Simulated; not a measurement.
# CH4SiSn at 3 levels of theory: results, times and hardware

CH4SiSn has 7 atoms, and is taken here with a charge of +1 and with spin multiplicity 2. A run at the CCSD(T)/def2-SVP level (78 basis functions) needed 16 s, on 1 thread of an Arm Neoverse V2. Every run below took under a minute.

Neighbour distances: Sn–Si 2.63 Å, Si–C 1.86 Å, Si–H 1.49 Å, C–H 1.10 Å. Single points, computed with an electronic-structure code. Settings: unrestricted; core potential. Each run used 1 thread of an Arm Neoverse V2.

| Method | Basis | Energy (hartree) | Correlation energy (hartree) | Wall time | Notes |
| --- | --- | --- | --- | --- | --- |
| PBE0 | def2-TZVPD (172 functions) | −543.87692 | – | 15 s | also forces |
| MP2 | def2-TZVPP (179 functions) | −542.80875 | −0.55507 | 21 s | 10 frozen orbitals |
| CCSD(T) | def2-SVP (78 functions) | −542.45180 | −0.35111 | 16 s | 10 frozen orbitals |

No ratio to PBE0/def2-TZVPD is drawn for MP2/def2-TZVPP or CCSD(T)/def2-SVP, since the runs differ in settings.

The CCSD(T)/def2-SVP run was launched with `dft run input.yaml --threads 1 --pin off --max-ram 2610MiB --events-out events.jsonl --progress --plain --runs-dir runs`.

Each time is the wall time of a single run on a host shared with other jobs, which makes it rough. The program was a development build of December 2026, and later builds may differ in speed. Unless noted, its times include a search for a lower state from other starts. Results belong to these settings; their convergence is not shown here.
